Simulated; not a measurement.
The cost of calculations on InH3O2BrCl

InH3O2BrCl has 8 atoms, and is taken here as neutral and with spin multiplicity 1. A geometry optimisation at the PBE0/def2-SVP level (119 basis functions) took 40 s, on 4 threads of an Arm Neoverse V2. Every run below took under a minute.

Neighbour distances at the start: In–Cl 2.33 Å, In–O 1.98 to 2.00 Å, Br–H 1.50 Å, O–H 0.97 Å. No bond of normal length joins InH2O2Cl and HBr, which come within 2.20 Å. Geometry optimisation, computed with an electronic-structure code. Settings: def2-SVP (119 functions); core potential. PBE0 took 40 s on 4 threads of an Arm Neoverse V2. Result: energy −3375.69659 hartree, dipole 3.53 D.

Neighbour distances at the start: In–Cl 2.43 Å, In–O 2.00 Å, Br–H 1.51 Å, O–H 0.98 Å. No bond of normal length joins InH2O2Cl and HBr, which come within 2.57 Å. Geometry optimisation, run with an electronic-structure code. Settings: def2-SVP (119 functions); core potential. PBE-D4 took 14 s on 4 threads of an Arm Neoverse V1. Result: energy −3375.51941 hartree, dipole 1.72 D.

The PBE0 run was launched with:
    dft run input.yaml --threads 4 --pin off --max-ram 5120MiB --backend cpu --events-out ev --progress --plain --runs-dir out

Each time is the wall time of a single run on a shared host, where other jobs can slow it. The times of the program are those of a development build of December 2026. Unless noted, its times include a search for a lower state from other starts. Results belong to these settings; their convergence is not shown here.
